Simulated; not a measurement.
# The cost of calculations on InSbH6

The system is a crystal of composition InSbH6. A relaxation of cell and atoms at the r²SCAN+rVV10 level (8 atoms, 6×6×6 k mesh) finished in 11 s, on 4 threads of an Arm Neoverse V2. Every run below took under a minute.

Starting cell: 8 atoms, space group Fm-3m, edges of 5.539 Å, angles of 60°, 15.02 Å³ per atom. Relaxation of cell and atoms, run with an electronic-structure code. Settings: plane waves to 500 eV with PAW; a 6×6×6 k mesh; no spin polarisation. r²SCAN+rVV10 took 11 s on 4 threads of an Arm Neoverse V2. Result: relaxed volume 14.93 Å³/atom, no gap.

Starting cell: 8 atoms, space group P1, edges of 5.568, 5.532 and 5.558 Å, angles of 60.4°, 59.5° and 59.3°, 15.03 Å³ per atom. Relaxation of cell and atoms, computed with an electronic-structure code. Settings: plane waves to 420 eV with PAW; a 4×4×4 k mesh; no spin polarisation. PBEsol took 16 s on 4 threads of an Arm Neoverse V2. Result: relaxed volume 15.06 Å³/atom, no gap.

The r²SCAN+rVV10 run was launched with `dft run input.yaml --threads 4 --pin off --max-ram 4608MiB --backend cpu --events-out ev --progress --plain --runs-dir out`.

Times are wall-clock times, each measured once on a shared host, where other jobs can slow it. The times of the program are those of a development build of December 2026. The results hold for the settings shown, and need not be converged.
